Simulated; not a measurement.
# How long does CCSD(T) take for C5H6BF?

C5H6BF (SMILES BC1=CC=C(F)C1) has 13 atoms, and is taken here as neutral and with spin multiplicity 1. A run at the CCSD(T)/def2-SVP level (128 basis functions) needed 33 s, on 2 threads of an Intel Xeon at 2.7 GHz. Every run below took under a minute.

Neighbour distances include: C–F 1.33 Å, C–C 1.37 to 1.52 Å, B–C 1.52 Å, C–H 1.10 to 1.11 Å. Single points, run with an electronic-structure code. Each run used 2 threads of an Intel Xeon at 2.7 GHz.
- MP2 (def2-TZVPP, 301 functions; 7 frozen orbitals): 21 s; energy −318.16102 hartree, correlation energy −1.13795 hartree
- CCSD(T) (def2-SVP, 128 functions; 7 frozen orbitals): 33 s; energy −317.66622 hartree, correlation energy −1.00518 hartree

No cost ratio is given, since the runs differ in settings.

Another geometry was used too. Neighbour distances include: C–F 1.34 Å, C–C 1.34 to 1.51 Å, B–C 1.52 Å, C–H 1.07 to 1.09 Å. Single point, run with an electronic-structure code. Settings: def2-SVP (128 functions); no search from other starts. r²SCAN-D4 took 2.1 s on 2 threads of an Intel Xeon at 2.7 GHz. Result: energy −318.36593 hartree, HOMO–LUMO gap 3.36 eV.

The CCSD(T)/def2-SVP run was launched with `dft run input.yaml --threads 2 --pin off --max-ram 5220MiB --events-out events.jsonl --progress --plain --runs-dir runs`.

Each time is the wall time of a single run on a shared host, where other jobs can slow it. The program was a development build of December 2026, and later builds may differ in speed. Unless noted, its times include a search for a lower state from other starts. The results hold for the settings shown, and need not be converged.
